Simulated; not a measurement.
# Timings for Zn6Te6: PBE and PBE0

Zn6Te6 has 12 atoms, and is taken here with a charge of −1 and with spin multiplicity 2. A run at the PBE0-D4/def2-TZVP level (588 basis functions) took 10 s, on one NVIDIA H100 GPU and 2 threads of an AMD EPYC 7R13 (Zen 3), building on an earlier run. Every run below took under a minute.

Neighbour distances: Zn–Te 2.60 to 2.83 Å, Zn–Zn 2.67 to 2.68 Å. Single points, run with an electronic-structure code. Settings: def2-TZVP (588 functions); unrestricted; no search from other starts; density fitting; core potential; started from an earlier run. Each run used one NVIDIA H100 GPU and 2 threads of an AMD EPYC 7R13 (Zen 3).

| Method | Energy (hartree) | Wall time |
| --- | --- | --- |
| PBE-D4 | −12283.61662 | 7.0 s |
| PBE0-D4 | −12283.83894 | 10 s |

No cost ratio is given, because of a start from an earlier run.

The PBE0-D4 run was launched with `dft run in.yaml --threads 2 --pin off --events-out ev --progress --plain --max-ram 32768MiB --backend cuda --devices 0, --max-vram 18GiB`.

Each time is the wall time of a single run on a host shared with other jobs, which makes it rough. Other jobs may have used the GPU too. The times of the program are those of a development build of December 2026. Results belong to these settings; their convergence is not shown here.
